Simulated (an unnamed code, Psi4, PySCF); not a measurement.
# How long does CCSD(T) take for SiNH2Br?

SiNH2Br (SMILES N[Si]Br) has 5 atoms, and is taken here as neutral and with spin multiplicity 1. A run at the CCSD(T)/def2-TZVPP level (149 basis functions) finished in 14 s in the unnamed code, on 4 threads of an Arm Neoverse V1.

Neighbour distances: Si–Br 2.28 Å, Si–N 1.70 Å, N–H 1.01 Å. Single points, computed with the unnamed code. Each run used 4 threads of an Arm Neoverse V1.

| Method | Basis | Energy (hartree) | Correlation energy (hartree) | HOMO–LUMO gap (eV) | Dipole (D) | Wall time | Notes |
| --- | --- | --- | --- | --- | --- | --- | --- |
| BLYP-D4 | def2-TZVPP (149 functions) | −2919.71438 | – | 3.56 | – | 0.95 s |  |
| revPBE-D4 | def2-TZVPP (149 functions) | −2919.40704 | – | 3.56 | – | 0.95 s |  |
| B97M-V | def2-TZVPP (149 functions) | −2919.14602 | – | 3.98 | – | 3.9 s |  |
| r²SCAN-D4 | def2-TZVPP (149 functions) | −2919.62004 | – | 3.84 | 2.91 | 2.2 s | also forces |
| CAM-B3LYP-D4 | def2-TZVPP (149 functions) | −2919.80439 | – | 7.75 | – | 1.5 s |  |
| HSE06-D4 | def2-TZVPP (149 functions) | −2919.20824 | – | 4.62 | – | 1.4 s |  |
| PBE0-D4 | def2-TZVPP (149 functions) | −2919.21304 | – | 5.39 | – | 1.3 s |  |
| PBE-QIDH | def2-TZVPP (149 functions) | −2918.80434 | – | – | – | 2.2 s | 15 frozen orbitals |
| MP2 | def2-QZVPP (276 functions) | −2918.04658 | −0.93052 | – | – | 6.0 s | 15 frozen orbitals |
| RPA@PBE | def2-TZVPP (149 functions) | −2917.94213 | −0.92684 | – | – | 1.9 s | 15 frozen orbitals |
| CCSD(T) | def2-TZVPP (149 functions) | −2917.68938 | −0.63413 | – | – | 14 s | 15 frozen orbitals |

At the same numerical settings on the same kind of machine, PBE-QIDH/def2-TZVPP took about 0.57 times as long as B97M-V/def2-TZVPP, RPA@PBE/def2-TZVPP about 0.49 times and CCSD(T)/def2-TZVPP about 3.6 times. A ratio under one can come from fewer iterations or a quieter host. No ratio to B97M-V/def2-TZVPP is drawn for MP2/def2-QZVPP, since the runs differ in settings.

Neighbour distances: Si–Br 2.28 Å, Si–N 1.70 Å, N–H 1.01 Å. Single points, run with PySCF 2.14.0. Settings: def2-TZVPP (149 functions). Each one ran with 1 thread of an Arm Neoverse V1.

| Method | Energy (hartree) | Correlation energy (hartree) | HOMO–LUMO gap (eV) | Dipole (D) | Notes |
| --- | --- | --- | --- | --- | --- |
| PBE-D4 | −2919.09792 | – | 3.54 | 2.83 |  |
| r²SCAN-D4 | −2919.62003 | – | 3.84 | 2.91 |  |
| B3LYP-D4 | −2919.75084 | – | 5.04 | 2.86 |  |
| B2PLYP | −2919.14889 | – | – | – | 15 frozen orbitals |
| CCSD(T) | −2917.68938 | −0.63413 | – | – | 15 frozen orbitals |

No ratio to PBE-D4 is drawn for the higher levels, since the runs differ in settings.

Neighbour distances: Si–Br 2.28 Å, Si–N 1.70 Å, N–H 1.01 Å. Single points, run with Psi4 1.11. Settings: density fitting. Hardware for each run: 2 threads of an Intel Xeon 6975P-C (Granite Rapids).

| Method | Basis | Energy (hartree) | Correlation energy (hartree) | HOMO–LUMO gap (eV) | Dipole (D) | Notes |
| --- | --- | --- | --- | --- | --- | --- |
| PBE-D4 | def2-TZVPP (149 functions) | −2919.09798 | – | 3.54 | 2.83 |  |
| r²SCAN-D4 | def2-TZVPP (149 functions) | −2919.62020 | – | 3.84 | 2.92 |  |
| B3LYP-D4 | def2-TZVPP (149 functions) | −2919.75088 | – | 5.04 | 2.86 |  |
| MP2 | def2-QZVPP (276 functions) | −2918.04621 | −0.93026 | – | – | 15 frozen orbitals; density fitting for correlation |
| CCSD(T) | def2-TZVPP (149 functions) | −2917.68996 | −0.63480 | – | – | 15 frozen orbitals; density fitting for correlation |

No ratio to PBE-D4/def2-TZVPP is drawn for the higher levels, since the runs differ in settings.

The CCSD(T)/def2-TZVPP (unnamed code) run was launched with `dft run in.yaml --threads 4 --pin off --events-out ev --progress --plain --max-ram 10444MiB`.

Each time is the wall time of a single run on a shared host, where other jobs can slow it. The unnamed code was a development build of December 2026, and later builds may differ in speed. Unless noted, its times include a search for a lower state from other starts. Results belong to these settings; their convergence is not shown here.
